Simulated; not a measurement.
# The cost of calculations on CH7ClOSi3

CH7ClOSi3 (SMILES O=C[SiH]([SiH3])[SiH2]Cl) has 13 atoms, and is taken here as neutral and with spin multiplicity 1. A run at the CCSD(T)/def2-SVP level (135 basis functions) took 52 s, on 2 threads of an AMD EPYC (Zen 3). Every run below took under a minute.

Neighbour distances include: Si–Cl 2.09 Å, Si–Si 2.34 to 2.35 Å, Si–C 1.94 Å, C–O 1.21 Å. Single points, computed with an electronic-structure code. Each run used 2 threads of an AMD EPYC (Zen 3).
- MP2 (def2-TZVPP, 328 functions; 22 frozen orbitals): 34 s; energy −1444.16141 hartree, correlation energy −0.94109 hartree
- CCSD(T) (def2-SVP, 135 functions; 22 frozen orbitals): 52 s; energy −1443.45365 hartree, correlation energy −0.83734 hartree

No ratio is drawn from the two times, since the runs differ in settings.

Another geometry was used too. Neighbour distances include: Si–Cl 2.03 Å, Si–Si 2.33 Å, Si–C 1.92 Å, C–O 1.21 Å. Single point, computed with an electronic-structure code. Settings: def2-SVP (135 functions); no search from other starts. r²SCAN-D4 took 6.9 s on 2 threads of an AMD EPYC (Zen 3). Result: energy −1445.55604 hartree, HOMO–LUMO gap 3.17 eV.

The CCSD(T)/def2-SVP run was launched with `dft run input.yaml --threads 2 --pin off --max-ram 5220MiB --events-out events.jsonl --progress --plain --runs-dir runs`.

Times are wall-clock times, each measured once on a host shared with other jobs, which makes it rough. The times of the program are those of a development build of December 2026. Unless noted, its times include a search for a lower state from other starts. The results hold for the settings shown, and need not be converged.
